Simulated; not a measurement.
# C2H5BO: results and run times by method

C2H5BO (SMILES B=CCO) has 9 atoms, and is taken here as neutral and with spin multiplicity 1. A run at the CCSD(T)/def2-TZVPP level (194 basis functions) needed 65 s, on 2 threads of an Arm Neoverse V1. Every run below took under five minutes.

Neighbour distances include: C–O 1.41 Å, C–C 1.50 Å, B–C 1.38 Å, O–H 0.96 Å. Single points, run with an electronic-structure code. Settings: def2-TZVPP (194 functions). Each one ran with 2 threads of an Arm Neoverse V1.
- PBE-D4: 2.1 s; energy −179.05227 hartree
- r²SCAN-D4: 4.4 s; energy −179.17451 hartree
- B3LYP-D4: 3.0 s; energy −179.30013 hartree
- PBE0-D4: 2.7 s; energy −179.06759 hartree, HOMO–LUMO gap 4.97 eV
- ωB97M-V: 9.0 s; energy −179.20286 hartree
- CCSD(T) (4 frozen orbitals): 65 s; energy −178.90640 hartree, correlation energy −0.72363 hartree

At the same numerical settings on the same kind of machine, r²SCAN-D4 took about 2.1 times as long as PBE-D4, ωB97M-V about 4.3 times and CCSD(T) about 31 times.

The CCSD(T) run was launched with `dft run in.yaml --threads 2 --pin off --events-out ev --progress --plain --max-ram 4352MiB`.

Times are wall-clock times, each measured once on a host shared with other jobs, which makes it rough. The times of the program are those of a development build of December 2026. Unless noted, its times include a search for a lower state from other starts. Results belong to these settings; their convergence is not shown here.
